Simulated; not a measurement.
The cost of calculations on CH6GeN2O

CH6GeN2O (SMILES N[CH]1[NH][GeH]1[OH]) has 11 atoms, and is taken here as neutral and with spin multiplicity 1. A geometry optimisation at the r²SCAN/def2-SVP level (118 basis functions) took 1.9 min, on 2 threads of an Arm Neoverse V1.

Neighbour distances at the start include: Ge–O 1.81 Å, Ge–N 1.93 Å, Ge–C 1.97 Å, C–N 1.39 to 1.43 Å. Geometry optimisations, computed with an electronic-structure code. Settings: def2-SVP (118 functions).

Method  Energy (hartree)  Dipole (D)  Wall time  Hardware
PBE-D4  −2302.45856       8.02        71 s       2 threads, AMD EPYC 7R43 (Zen 3)
r²SCAN  −2302.89436       8.37        1.9 min    2 threads, Arm Neoverse V1

No ratio is drawn from the two times, since the runs differ in hardware and settings.

The r²SCAN run was launched with:
    dft run input.yaml --threads 2 --pin off --max-ram 3072MiB --backend cpu --events-out ev --progress --plain --runs-dir out

Each time is the wall time of a single run on a host shared with other jobs, which makes it rough. The times of the program are those of a development build of December 2026. Unless noted, its times include a search for a lower state from other starts. The results hold for the settings shown, and need not be converged.
